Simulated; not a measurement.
# AsPH4O at 2 levels of theory: results, times and hardware

AsPH4O has 7 atoms, and is taken here as neutral and with spin multiplicity 1. A geometry optimisation at the PBE0/def2-SVP level (84 basis functions) needed 2.6 min, on 1 thread of an Intel Xeon at 2.5 GHz (Skylake/Cascade Lake). Every run below took under five minutes.

Neighbour distances at the start include: As–P 2.74 Å, As–O 1.81 Å, P–O 1.67 Å, As–H 1.56 to 1.60 Å. Geometry optimisations, run with an electronic-structure code. Settings: def2-SVP (84 functions).

| Method | Energy (hartree) | Dipole (D) | Wall time | Hardware |
| --- | --- | --- | --- | --- |
| PBE-D4 | −2653.81890 | 0.55 | 15 s | 2 threads, Arm Neoverse V2 |
| PBE0 | −2653.90747 | 0.55 | 2.6 min | 1 thread, Intel Xeon at 2.5 GHz (Skylake/Cascade Lake) |

No cost ratio is given, since the runs differ in hardware and settings.

The PBE0 run was launched with `dft run input.yaml --threads 1 --pin off --max-ram 2048MiB --backend cpu --events-out ev --progress --plain --runs-dir out`.

Times are wall-clock times, each measured once on a shared host, where other jobs can slow it. The program was a development build of December 2026, and later builds may differ in speed. Unless noted, its times include a search for a lower state from other starts. The results hold for the settings shown, and need not be converged.
